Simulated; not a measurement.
# Timings for C4H9FO: revPBE and LC-ωPBE

C4H9FO has 15 atoms, and is taken here with a charge of −1 and with spin multiplicity 2. A run at the LC-ωPBE/def2-mTZVPP level (169 basis functions) took 25 s, on 4 threads of an Arm Neoverse V2.

Neighbour distances: C–F 1.38 Å, C–O 1.36 to 1.42 Å, C–C 1.51 to 1.52 Å, C–H 1.09 to 1.10 Å. Single points with forces, computed with an electronic-structure code. Settings: unrestricted. Hardware for each run: 4 threads of an Arm Neoverse V2.
- revPBE-D4 (STO-3G, 39 functions): 3.1 s; energy −328.06841 hartree
- LC-ωPBE (def2-mTZVPP, 169 functions): 25 s; energy −332.66300 hartree

No ratio is drawn from the two times, since the runs differ in settings.

The LC-ωPBE/def2-mTZVPP run was launched with `dft run in.yaml --threads 4 --pin off --events-out ev --progress --plain --max-ram 11315MiB`.

Each time is the wall time of a single run on a host shared with other jobs, which makes it rough. The program was a development build of December 2026, and later builds may differ in speed. Unless noted, its times include a search for a lower state from other starts. The results hold for the settings shown, and need not be converged.
